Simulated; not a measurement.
How long does HSE06 take for La8Ga8O24?

The system is a supercell of composition La8Ga8O24. A run at the HSE06 level (40 atoms, 1×1×1 shifted k mesh) finished in 41 s, on 8 threads of an AMD EPYC 9R45 (Zen 5).

Cell: 40 atoms, edges of 7.729 Å, angles of 90°, 11.54 Å³ per atom. Single points with forces, populations and analysis of states, run with an electronic-structure code. Settings: a 1×1×1 shifted k mesh; no spin polarisation; symmetry off. Each run used 8 threads of an AMD EPYC 9R45 (Zen 5).

Method  Basis        Gap (eV)  Largest force (eV/Å)  Wall time  Notes
r²SCAN  PAW, 500 eV  4.49      0.333                 6.1 s      also fields on a grid
HSE06   PAW, 420 eV  5.69      0.201                 41 s

No cost ratio is given, since the runs differ in settings.

The HSE06 run was launched with:
    dft run in.yaml --threads 8 --pin off --max-ram 13300MiB --runs-dir r --events-out ev --progress --plain

Each time is the wall time of a single run on a shared host, where other jobs can slow it. The times of the program are those of a development build of December 2026. Gaps lie between the cell's highest filled and lowest empty level on the k mesh. The 1×1×1 mesh is coarse, and a denser one would cost more. Results belong to these settings; their convergence is not shown here.
